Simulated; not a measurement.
# How long does CCSD(T) take for CH3SSi?

CH3SSi has 6 atoms, and is taken here as neutral and with spin multiplicity 2. A run at the CCSD(T)/def2-TZVPP level (157 basis functions) finished in 24 s, on 2 threads of an Intel Xeon 6975P-C (Granite Rapids). Every run below took under a minute.

Neighbour distances: Si–S 2.15 Å, Si–C 1.82 Å, S–H 1.34 Å, C–H 1.09 Å. Single points, computed with an electronic-structure code. Settings: def2-TZVPP (157 functions); unrestricted. Each one ran with 2 threads of an Intel Xeon 6975P-C (Granite Rapids).
- PBE-D4: 2.7 s; energy −727.19955 hartree
- r²SCAN-D4: 4.4 s; energy −727.49123 hartree
- B3LYP-D4: 3.8 s; energy −727.61703 hartree
- PBE0-D4: 4.4 s; energy −727.26044 hartree
- ωB97M-V: 8.0 s; energy −727.50182 hartree
- CCSD(T) (11 frozen orbitals): 24 s; energy −726.55410 hartree, correlation energy −0.48491 hartree

No ratio to PBE-D4 is drawn for the higher levels, because of different settings or searches for a lower state. ⟨S²⟩ of the unrestricted determinant reaches 1.01, against 0.75 for a pure spin state.

The CCSD(T) run was launched with `dft run in.yaml --threads 2 --pin off --events-out ev --progress --plain --max-ram 4352MiB`.

Each time is the wall time of a single run on a host shared with other jobs, which makes it rough. The program was a development build of December 2026, and later builds may differ in speed. Unless noted, its times include a search for a lower state from other starts. Results belong to these settings; their convergence is not shown here.
